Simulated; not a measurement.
# C2H6AlFO at 11 levels of theory: results, times and hardware

C2H6AlFO has 11 atoms, and is taken here as neutral and with spin multiplicity 1. A run at the CCSD(T)/def2-TZVPP level (250 basis functions) took 2.8 min, on 4 threads of an Arm Neoverse V1. Every run below took under five minutes.

Neighbour distances include: Al–O 1.97 Å, Al–C 1.97 Å, C–F 1.37 Å, C–O 1.49 Å. Single points, run with an electronic-structure code. Each one ran with 4 threads of an Arm Neoverse V1.

| Method | Basis | Energy (hartree) | Correlation energy (hartree) | HOMO–LUMO gap (eV) | Dipole (D) | Wall time | Notes |
| --- | --- | --- | --- | --- | --- | --- | --- |
| LDA | def2-TZVPP (250 functions) | −494.44020 | – | 4.66 | – | 1.3 s |  |
| revPBE-D4 | def2-TZVPP (250 functions) | −497.29898 | – | 4.77 | – | 2.1 s |  |
| B97M-V | def2-TZVPP (250 functions) | −497.30450 | – | 5.25 | – | 9.5 s |  |
| r²SCAN-D4 | def2-TZVPP (250 functions) | −497.26283 | – | 5.42 | 2.91 | 5.0 s | also forces |
| HSE06-D4 | def2-TZVPP (250 functions) | −497.01267 | – | 6.10 | – | 3.1 s |  |
| PBE0-D4 | def2-TZVPP (250 functions) | −497.03149 | – | 6.87 | – | 3.0 s |  |
| r²SCAN0-D4 | def2-TZVPP (250 functions) | −497.22508 | – | 7.31 | – | 5.5 s |  |
| PBE-QIDH | def2-TZVPP (250 functions) | −496.90378 | – | – | – | 5.5 s | 9 frozen orbitals |
| MP2 | def2-QZVPP (478 functions) | −496.54764 | −0.98807 | – | – | 32 s | 9 frozen orbitals |
| RPA@PBE | def2-TZVPP (250 functions) | −496.96027 | −1.48287 | – | – | 6.0 s | 9 frozen orbitals |
| CCSD(T) | def2-TZVPP (250 functions) | −496.52613 | −0.98548 | – | – | 2.8 min | 9 frozen orbitals |

With matching settings and hardware, PBE-QIDH/def2-TZVPP took about 4.2 times as long as LDA/def2-TZVPP, RPA@PBE/def2-TZVPP about 4.6 times and CCSD(T)/def2-TZVPP about 130 times. No ratio to LDA/def2-TZVPP is drawn for r²SCAN-D4/def2-TZVPP or MP2/def2-QZVPP, since the runs differ in settings.

The CCSD(T)/def2-TZVPP run was launched with `dft run in.yaml --threads 4 --pin off --events-out ev --progress --plain --max-ram 10444MiB`.

Each time is the wall time of a single run on a host shared with other jobs, which makes it rough. The times of the program are those of a development build of December 2026. Unless noted, its times include a search for a lower state from other starts. The results hold for the settings shown, and need not be converged.
